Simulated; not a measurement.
# How long does HSE06 take for Ti35ZnO72?

The system is a supercell of composition Ti35ZnO72 with a charge of −2 per cell. A relaxation of the atoms at the HSE06 level (108 atoms, 1×1×1 shifted k mesh) finished in 97 s, on one NVIDIA GB300 GPU and 8 threads of an Arm Neoverse V2. Every run below took under five minutes.

Starting cell: 108 atoms, edges of 11.311, 11.311 and 9.548 Å, angles of 90°, 11.31 Å³ per atom. Relaxation of the atoms, run with an electronic-structure code. Further output: populations and analysis of states. Settings: plane waves to 420 eV with PAW; a 1×1×1 shifted k mesh; no spin polarisation; symmetry off. HSE06 took 97 s on one NVIDIA GB300 GPU and 8 threads of an Arm Neoverse V2. Result: gap 4.04 eV.

Starting cell: 108 atoms, edges of 11.311, 11.311 and 9.548 Å, angles of 90°, 11.31 Å³ per atom. Its atoms' positions may differ from those above. Relaxation of the atoms, computed with an electronic-structure code. Further output: populations. Settings: plane waves to 420 eV with PAW; a 1×1×1 shifted k mesh; no spin polarisation; symmetry off. PBEsol took 12 s on one NVIDIA GB300 GPU and 8 threads of an Arm Neoverse V2. Result: gap 2.36 eV.

The HSE06 run was launched with `dft run in.yaml --threads 8 --pin off --max-ram 118750MiB --runs-dir r --events-out ev --progress --plain --backend cuda --devices 0,`.

Times are wall-clock times, each measured once on a host shared with other jobs, which makes it rough. Other jobs may have used the GPU too. The program was a development build of December 2026, and later builds may differ in speed. Gaps lie between the cell's highest filled and lowest empty level on the k mesh. Results belong to these settings; their convergence is not shown here.
